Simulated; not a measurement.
Timings for CH6ClF3Si3: r²SCAN, CCSD(T) and more

CH6ClF3Si3 (SMILES FC(F)(F)[SiH2][SiH2][SiH2]Cl) has 14 atoms, and is taken here as neutral and with spin multiplicity 1. A run at the CCSD(T)/def2-SVP level (158 basis functions) finished in 3.5 min, on 2 threads of an AMD EPYC (Zen 3). Every run below took under five minutes.

Neighbour distances include: Si–Cl 2.09 Å, Si–Si 2.35 Å, Si–C 1.95 Å, C–F 1.35 to 1.36 Å. Single points, run with an electronic-structure code. Hardware for each run: 2 threads of an AMD EPYC (Zen 3).

Method   Basis                       Energy (hartree)  Correlation energy (hartree)  Wall time  Notes
MP2      def2-TZVPP (376 functions)  −1667.67406       −1.45754                      58 s       24 frozen orbitals
CCSD(T)  def2-SVP (158 functions)    −1666.53979       −1.21061                      3.5 min    24 frozen orbitals

No cost ratio is given, since the runs differ in settings.

Another geometry was used too. Neighbour distances include: Si–Cl 2.03 Å, Si–Si 2.32 to 2.34 Å, Si–C 1.95 Å, C–F 1.34 to 1.36 Å. Single point, computed with an electronic-structure code. Settings: def2-SVP (158 functions); no search from other starts. r²SCAN-D4 took 9.3 s on 2 threads of an AMD EPYC (Zen 3). Result: energy −1669.03326 hartree, HOMO–LUMO gap 5.74 eV.

The CCSD(T)/def2-SVP run was launched with:
    dft run input.yaml --threads 2 --pin off --max-ram 5220MiB --events-out events.jsonl --progress --plain --runs-dir runs

Times are wall-clock times, each measured once on a host shared with other jobs, which makes it rough. The program was a development build of December 2026, and later builds may differ in speed. Unless noted, its times include a search for a lower state from other starts. The results hold for the settings shown, and need not be converged.
